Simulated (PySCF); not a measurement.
# How long does PBE0 take for C6H7BrO?

C6H7BrO (SMILES O=C1C=CC(Br)CC1) has 15 atoms, and is taken here as neutral and with spin multiplicity 1. A TDDFT calculation at the PBE0/def2-SVPD level (240 basis functions) took 63 s in PySCF, on 1 thread of an Arm Neoverse V2.

Neighbour distances: C–Br 2.00 Å, C–O 1.21 Å, C–C 1.33 to 1.52 Å, C–H 1.08 to 1.10 Å. TDDFT calculation with polarisability and fields on a grid, computed with PySCF 2.14.0 (with in-house routines). Settings: def2-SVPD (240 functions); density fitting. PBE0 (6 singlets and 2 triplets) took 63 s on 1 thread of an Arm Neoverse V2. Result: lowest singlet excitation 3.45 eV, HOMO–LUMO gap 5.22 eV.

Another geometry was used too. Neighbour distances: C–Br 1.98 Å, C–O 1.21 Å, C–C 1.33 to 1.53 Å, C–H 1.08 to 1.10 Å. NMR calculation, run with PySCF 2.14.0 (with in-house routines). Settings: pcSseg-1 (195 functions); density fitting; continuum solvent, dichloromethane. KT3 took 27 s on 1 thread of an Intel Xeon at 2.8 GHz. Result: mean C shielding 82.8 ppm, mean H shielding 27.57 ppm, HOMO–LUMO gap 3.27 eV.

Each time is the wall time of a single run on a host shared with other jobs, which makes it rough. The results hold for the settings shown, and need not be converged.
